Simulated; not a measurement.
# Timings for CH5AlFGa: HF and r²SCAN

CH5AlFGa has 9 atoms, and is taken here as neutral and with spin multiplicity 1. A run at the r²SCAN-D4/def2-SVP level (103 basis functions) needed 6.3 s, on 1 thread of an AMD EPYC (Zen 3). Every run below took under a minute.

Neighbour distances: Ga–F 1.82 Å, Al–C 1.99 Å, Al–H 1.55 Å, C–H 1.10 Å. No bond of normal length joins CH5Al and GaF, which come within 2.67 Å. Single points, run with an electronic-structure code. Each run used 1 thread of an AMD EPYC (Zen 3).

| Method | Basis | Energy (hartree) | Wall time | Notes |
| --- | --- | --- | --- | --- |
| r²SCAN-D4 | def2-SVP (103 functions) | −2307.73025 | 6.3 s | no search from other starts |
| HF | STO-3G (42 functions) | −2278.18591 | 10 s |  |

No ratio is drawn from the two times, since the runs differ in settings. A busy host probably lengthened the run of HF/STO-3G.

The r²SCAN-D4/def2-SVP run was launched with `dft run input.yaml --threads 1 --pin off --max-ram 2610MiB --events-out events.jsonl --progress --plain --runs-dir runs`.

Each time is the wall time of a single run on a host shared with other jobs, which makes it rough. The program was a development build of December 2026, and later builds may differ in speed. Unless noted, its times include a search for a lower state from other starts. The results hold for the settings shown, and need not be converged.
